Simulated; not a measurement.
BN2: results and run times by method

BN2 has 3 atoms, and is taken here as neutral and with spin multiplicity 2. A run at the PBE-QIDH/def2-TZVP level (93 basis functions) finished in 1.8 s, on 4 threads of an Arm Neoverse V2, building on an earlier run. Every run below took under ten seconds.

Neighbour distances: B–N 1.32 Å. Single points, computed with an electronic-structure code. Settings: def2-TZVP (93 functions); unrestricted; no search from other starts; started from an earlier run. Each run used 4 threads of an Arm Neoverse V2.

Method     Energy (hartree)  Dipole (D)  Wall time  Notes
LDA        −133.04472        –           0.30 s
PBE-D4     −134.05332        2.17        0.55 s     also forces
r²SCAN-D4  −134.13011        –           2.1 s
PBE0-D4    −134.03451        –           1.1 s
PBE-QIDH   −133.98706        –           1.8 s      3 frozen orbitals

No ratio to PBE-D4 is drawn for r²SCAN-D4, PBE0-D4 or PBE-QIDH, since the runs differ in settings. ⟨S²⟩ of the unrestricted determinant reaches 1.32, against 0.75 for a pure spin state.

The PBE-QIDH run was launched with:
    dft run in.yaml --threads 4 --pin off --events-out ev --progress --plain --max-ram 3916MiB

Times are wall-clock times, each measured once on a host shared with other jobs, which makes it rough. The program was a development build of December 2026, and later builds may differ in speed. Results belong to these settings; their convergence is not shown here.
